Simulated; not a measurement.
What PBE and r²SCAN cost for LiZn3

The system is a crystal of composition LiZn3. A relaxation of cell and atoms at the r²SCAN level (4 atoms, 14×14×14 k mesh) needed 59 s, on 1 thread of an AMD EPYC 7R13 (Zen 3).

Starting cell: 4 atoms, space group Fm-3m, edges of 4.322 Å, angles of 60°, 14.27 Å³ per atom. Relaxations of cell and atoms, run with an electronic-structure code. Settings: a 14×14×14 k mesh; no spin polarisation.

Method      Basis        Relaxed volume (Å³/atom)  Gap (eV)  Wall time  Hardware
PBE-D3(BJ)  PAW, 420 eV  13.37                     none      48 s       1 thread, Arm Neoverse V1
r²SCAN      PAW, 500 eV  13.66                     none      59 s       1 thread, AMD EPYC 7R13 (Zen 3)

No ratio is drawn from the two times, since the runs differ in hardware and settings.

The r²SCAN run was launched with:
    dft run input.yaml --threads 1 --pin off --max-ram 2560MiB --backend cpu --events-out ev --progress --plain --runs-dir out

Each time is the wall time of a single run on a shared host, where other jobs can slow it. The program was a development build of December 2026, and later builds may differ in speed. Results belong to these settings; their convergence is not shown here.
